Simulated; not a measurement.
# K3O at 3 levels of theory: results, times and hardware

K3O has 4 atoms, and is taken here as neutral and with spin multiplicity 2. A run at the PBE0-D4/def2-TZVP level (130 basis functions) needed 5.5 s, on 4 threads of an Arm Neoverse V1, building on an earlier run.

Neighbour distances: K–K 4.09 Å, K–O 2.36 Å. Single points, computed with an electronic-structure code. Settings: def2-TZVP (130 functions); unrestricted; no search from other starts; started from an earlier run. Hardware for each run: 4 threads of an Arm Neoverse V1.

| Method | Energy (hartree) | Wall time |
| --- | --- | --- |
| PBE-D4 | −1874.32776 | 3.3 s |
| r²SCAN-D4 | −1874.90390 | 9.5 s |
| PBE0-D4 | −1874.45235 | 5.5 s |

No ratio to PBE-D4 is drawn for r²SCAN-D4 or PBE0-D4, because of a start from an earlier run.

The PBE0-D4 run was launched with `dft run in.yaml --threads 4 --pin off --events-out ev --progress --plain --max-ram 3916MiB`.

Times are wall-clock times, each measured once on a shared host, where other jobs can slow it. The times of the program are those of a development build of December 2026. Results belong to these settings; their convergence is not shown here.
